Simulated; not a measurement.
# What r²SCAN and PBE0 cost for BSnO

BSnO (SMILES [B]=[Sn]=[O]) has 3 atoms, and is taken here as neutral and with spin multiplicity 2. A run at the PBE0/def2-TZVPD level (133 basis functions) needed 9.9 s, on 2 threads of an Arm Neoverse V1.

Neighbour distances: Sn–O 1.78 Å, B–Sn 2.08 Å. Single points, computed with an electronic-structure code. Settings: unrestricted. Each run used 2 threads of an Arm Neoverse V1.

| Method | Basis | Energy (hartree) | Wall time | Notes |
| --- | --- | --- | --- | --- |
| r²SCAN-D4 | def2-SVP (54 functions) | −314.10535 | 1.6 s | no search from other starts; core potential |
| HF | STO-3G (37 functions) | −6061.28859 | 4.2 s |  |

No cost ratio is given, since the runs differ in settings. ⟨S²⟩ of the unrestricted determinant reaches 2.26, against 0.75 for a pure spin state.

Another geometry was used too. Neighbour distances: Sn–O 1.82 Å, B–Sn 2.44 Å. Single point with forces, computed with an electronic-structure code. Settings: def2-TZVPD (133 functions); unrestricted; core potential. PBE0 took 9.9 s on 2 threads of an Arm Neoverse V1. Result: energy −314.11160 hartree, dipole 3.53 D.

The PBE0/def2-TZVPD run was launched with `dft run input.yaml --threads 2 --pin off --max-ram 4350MiB --events-out events.jsonl --progress --plain --runs-dir runs`.

Each time is the wall time of a single run on a shared host, where other jobs can slow it. The times of the program are those of a development build of December 2026. Unless noted, its times include a search for a lower state from other starts. Results belong to these settings; their convergence is not shown here.
